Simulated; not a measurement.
# How long does CCSD(T) take for C3H6BFO?

C3H6BFO (SMILES CBC(F)=CO) has 12 atoms, and is taken here as neutral and with spin multiplicity 1. A run at the CCSD(T)/def2-TZVPP level (270 basis functions) needed 3.2 min, on 4 threads of an Arm Neoverse V2. Every run below took under five minutes.

Neighbour distances include: C–F 1.37 Å, C–O 1.34 Å, C–C 1.35 Å, B–C 1.52 to 1.56 Å. Single points, run with an electronic-structure code. Hardware for each run: 4 threads of an Arm Neoverse V2.

| Method | Basis | Energy (hartree) | Correlation energy (hartree) | HOMO–LUMO gap (eV) | Dipole (D) | Wall time | Notes |
| --- | --- | --- | --- | --- | --- | --- | --- |
| PBE-D4 | def2-TZVPP (270 functions) | −317.58041 | – | 3.30 | 2.96 | 2.1 s | also forces |
| r²SCAN-D4 | def2-TZVPP (270 functions) | −317.78110 | – | 3.71 | 2.94 | 3.8 s | also forces |
| B3LYP-D4 | def2-TZVPP (270 functions) | −317.97101 | – | 4.97 | 2.94 | 3.6 s | also forces |
| PBE0-D4 | def2-TZVPP (270 functions) | −317.59648 | – | 5.38 | – | 2.3 s |  |
| ωB97X-V | def2-TZVPP (270 functions) | −317.84537 | – | 9.78 | – | 6.5 s |  |
| B2PLYP | def2-TZVPP (270 functions) | −317.70891 | – | – | – | 4.8 s | 6 frozen orbitals |
| MP2 | def2-QZVPP (522 functions) | −317.34998 | −1.15452 | – | – | 22 s | 6 frozen orbitals |
| CCSD(T) | def2-TZVPP (270 functions) | −317.33495 | −1.15372 | – | – | 3.2 min | 6 frozen orbitals |

At the same numerical settings on the same kind of machine, r²SCAN-D4/def2-TZVPP took about 1.8 times as long as PBE-D4/def2-TZVPP, and B3LYP-D4/def2-TZVPP about 1.7 times. No ratio to PBE-D4/def2-TZVPP is drawn for the other higher levels, since the runs differ in settings.

The CCSD(T)/def2-TZVPP run was launched with `dft run in.yaml --threads 4 --pin off --events-out ev --progress --plain --max-ram 10444MiB`.

Each time is the wall time of a single run on a host shared with other jobs, which makes it rough. The times of the program are those of a development build of December 2026. Unless noted, its times include a search for a lower state from other starts. The results hold for the settings shown, and need not be converged.
